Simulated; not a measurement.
GeH6SO2: results and run times by method

GeH6SO2 has 10 atoms, and is taken here as neutral and with spin multiplicity 1. A run at the CCSD(T)/def2-TZVPP level (236 basis functions) took 22 s, on 8 threads of an Intel Xeon 6975P-C (Granite Rapids).

Neighbour distances include: Ge–S 2.24 Å, O–O 1.43 Å, Ge–H 1.53 Å, S–H 1.35 Å. No bond of normal length joins GeH4S and H2O2, which come within 2.34 Å. The geometry need not be a minimum. Single points, run with an electronic-structure code. Hardware for each run: 8 threads of an Intel Xeon 6975P-C (Granite Rapids).

Method     Basis                       Energy (hartree)  Correlation energy (hartree)  HOMO–LUMO gap (eV)  Wall time  Notes
LDA        def2-TZVPP (236 functions)  −2623.60323       –                             –                   0.45 s
PBE-D4     def2-TZVPP (236 functions)  −2628.60993       –                             –                   0.60 s
B97M-V     def2-TZVPP (236 functions)  −2628.71555       –                             –                   1.9 s
r²SCAN-D4  def2-TZVPP (236 functions)  −2629.14037       –                             –                   1.0 s
HF         STO-3G (43 functions)       −2596.04040       –                             –                   0.10 s
B3LYP-D4   def2-TZVPP (236 functions)  −2629.33246       –                             –                   0.85 s
PBE0-D4    def2-TZVPP (236 functions)  −2628.69189       –                             7.47                1.0 s
ωB97M-V    def2-TZVPP (236 functions)  −2629.05189       –                             –                   2.2 s
PBE-QIDH   def2-TZVPP (236 functions)  −2628.25009       –                             –                   1.6 s      16 frozen orbitals
MP2        def2-QZVPP (453 functions)  −2627.43085       −1.26705                      –                   6.5 s      16 frozen orbitals
RPA@PBE    def2-TZVPP (236 functions)  −2627.55482       −1.51845                      –                   1.4 s      16 frozen orbitals
CCSD(T)    def2-TZVPP (236 functions)  −2627.12552       −1.02206                      –                   22 s       16 frozen orbitals

At the same numerical settings on the same kind of machine, PBE-QIDH/def2-TZVPP took about 0.89 times as long as B97M-V/def2-TZVPP, RPA@PBE/def2-TZVPP about 0.78 times and CCSD(T)/def2-TZVPP about 12 times. A ratio under one can come from fewer iterations or a quieter host. No ratio to B97M-V/def2-TZVPP is drawn for B3LYP-D4/def2-TZVPP or MP2/def2-QZVPP, because of different settings or a very short run.

The CCSD(T)/def2-TZVPP run was launched with:
    dft run in.yaml --threads 8 --pin off --events-out ev --progress --plain --max-ram 19148MiB

Times are wall-clock times, each measured once on a shared host, where other jobs can slow it. The times of the program are those of a development build of December 2026. Unless noted, its times include a search for a lower state from other starts. The results hold for the settings shown, and need not be converged.
